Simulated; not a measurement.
# C2H8MgN2 at 2 levels of theory: results, times and hardware

C2H8MgN2 (SMILES C[N](C)[Mg][NH2]) has 13 atoms, and is taken here as neutral and with spin multiplicity 3, which need not be its ground state. A run at the PBE0/def2-TZVPD level (255 basis functions) finished in 43 s, on 2 threads of an Intel Xeon Platinum 8488C (Sapphire Rapids). Every run below took under a minute.

Neighbour distances: Mg–N 1.89 to 1.91 Å, C–N 1.44 Å, N–H 1.02 Å, C–H 1.10 to 1.11 Å. Single point, computed with an electronic-structure code. Settings: def2-TZVPD (255 functions); unrestricted. PBE0 took 43 s on 2 threads of an Intel Xeon Platinum 8488C (Sapphire Rapids). Result: energy −390.24982 hartree.

Another geometry was used too. Neighbour distances: Mg–N 1.91 to 1.94 Å, C–N 1.44 Å, N–H 1.02 Å, C–H 1.09 to 1.11 Å. Single point, computed with an electronic-structure code. Settings: def2-SVP (114 functions); unrestricted; no search from other starts. r²SCAN-D4 took 3.6 s on 2 threads of an Intel Xeon Platinum 8488C (Sapphire Rapids). Result: energy −390.17396 hartree.

The PBE0/def2-TZVPD run was launched with `dft run input.yaml --threads 2 --pin off --max-ram 5220MiB --events-out events.jsonl --progress --plain --runs-dir runs`.

Each time is the wall time of a single run on a host shared with other jobs, which makes it rough. The program was a development build of December 2026, and later builds may differ in speed. Unless noted, its times include a search for a lower state from other starts. The results hold for the settings shown, and need not be converged.
